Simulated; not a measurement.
# The cost of calculations on Ir2O2

Ir2O2 has 4 atoms, and is taken here with a charge of +1 and with spin multiplicity 4, which need not be its ground state. A run at the CCSD(T)/def2-SVP level (92 basis functions) finished in 1.9 min, on 4 threads of an Intel Xeon at 2.5 GHz, building on an earlier run. Every run below took under five minutes.

Neighbour distances: Ir–Ir 2.37 Å, Ir–O 1.68 to 1.90 Å. Single points, run with an electronic-structure code. Settings: unrestricted; no search from other starts; core potential; started from an earlier run. Hardware for each run: 4 threads of an Intel Xeon at 2.5 GHz.

| Method | Basis | Energy (hartree) | Correlation energy (hartree) | Wall time | Notes |
| --- | --- | --- | --- | --- | --- |
| PBE-D4 | def2-TZVP (142 functions) | −358.81851 | – | 6.0 s |  |
| B97M-V | def2-TZVP (142 functions) | −358.75665 | – | 36 s |  |
| r²SCAN-D4 | def2-TZVP (142 functions) | −358.87376 | – | 20 s |  |
| HF | def2-TZVP (142 functions) | −356.32103 | – | 14 s |  |
| LC-ωPBE | def2-TZVP (142 functions) | −358.71793 | – | 16 s |  |
| PBE0-D4 | def2-TZVP (142 functions) | −358.63595 | – | 16 s |  |
| ωB97X-V | def2-TZVP (142 functions) | −358.65285 | – | 49 s |  |
| B2PLYP | def2-TZVP (142 functions) | −358.37923 | – | 16 s | 2 frozen orbitals |
| MP2 | def2-TZVP (142 functions) | −357.59291 | −1.27189 | 13 s | 2 frozen orbitals |
| RPA@PBE | def2-TZVP (142 functions) | −358.08044 | −1.97424 | 9.5 s | 2 frozen orbitals |
| CCSD(T) | def2-SVP (92 functions) | −357.20402 | −1.11951 | 1.9 min | 2 frozen orbitals |

No ratio to PBE-D4/def2-TZVP is drawn for the higher levels, because of different settings or a start from an earlier run. ⟨S²⟩ of the unrestricted determinant reaches 4.77, against 3.75 for a pure spin state. The T1 diagnostic reaches 0.084, so coupled cluster is less dependable here than usual.

The CCSD(T)/def2-SVP run was launched with `dft run in.yaml --threads 4 --pin off --events-out ev --progress --plain --max-ram 3916MiB`.

Each time is the wall time of a single run on a host shared with other jobs, which makes it rough. The times of the program are those of a development build of December 2026. The results hold for the settings shown, and need not be converged.
